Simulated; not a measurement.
# What HF and r²SCAN cost for SnGeSiH4

SnGeSiH4 has 7 atoms, and is taken here as neutral and with spin multiplicity 1. A run at the r²SCAN-D4/def2-SVP level (96 basis functions) took 2.0 s, on 2 threads of an Intel Xeon Platinum 8259CL (Cascade Lake). Every run below took under ten seconds.

Neighbour distances include: Sn–Ge 3.23 Å, Sn–Si 2.42 Å, Ge–Si 2.31 Å, Sn–H 2.11 Å. No bond of normal length joins SnGeSiH2, H and H, which come within 0.80 Å. Single points, computed with an electronic-structure code. Hardware for each run: 2 threads of an Intel Xeon Platinum 8259CL (Cascade Lake).
- r²SCAN-D4 (def2-SVP, 96 functions; no search from other starts; core potential): 2.0 s; energy −2582.83468 hartree, HOMO–LUMO gap 2.16 eV
- HF (STO-3G, 58 functions): 1.3 s; energy −8302.77546 hartree

No cost ratio is given, since the runs differ in settings.

The r²SCAN-D4/def2-SVP run was launched with `dft run input.yaml --threads 2 --pin off --max-ram 4350MiB --events-out events.jsonl --progress --plain --runs-dir runs`.

Times are wall-clock times, each measured once on a shared host, where other jobs can slow it. The times of the program are those of a development build of December 2026. Unless noted, its times include a search for a lower state from other starts. Results belong to these settings; their convergence is not shown here.
